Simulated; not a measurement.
# What HF and r²SCAN cost for CHS2Sb

CHS2Sb (SMILES S=C[S]#[Sb]) has 5 atoms, and is taken here as neutral and with spin multiplicity 1. A run at the r²SCAN-D4/def2-SVP level (81 basis functions) needed 3.3 s, on 2 threads of an Intel Xeon at 2.5 GHz (Skylake/Cascade Lake). Every run below took under ten seconds.

Neighbour distances: Sb–S 2.45 Å, C–S 1.62 to 1.73 Å, C–H 1.09 Å. Single points, run with an electronic-structure code. Each one ran with 2 threads of an Intel Xeon at 2.5 GHz (Skylake/Cascade Lake).

| Method | Basis | Energy (hartree) | Wall time | Notes |
| --- | --- | --- | --- | --- |
| r²SCAN-D4 | def2-SVP (81 functions) | −1075.03008 | 3.3 s | no search from other starts; core potential |
| HF | STO-3G (51 functions) | −7075.61518 | 2.3 s |  |

No ratio is drawn from the two times, since the runs differ in settings.

The r²SCAN-D4/def2-SVP run was launched with `dft run input.yaml --threads 2 --pin off --max-ram 4350MiB --events-out events.jsonl --progress --plain --runs-dir runs`.

Each time is the wall time of a single run on a shared host, where other jobs can slow it. The program was a development build of December 2026, and later builds may differ in speed. Unless noted, its times include a search for a lower state from other starts. The results hold for the settings shown, and need not be converged.
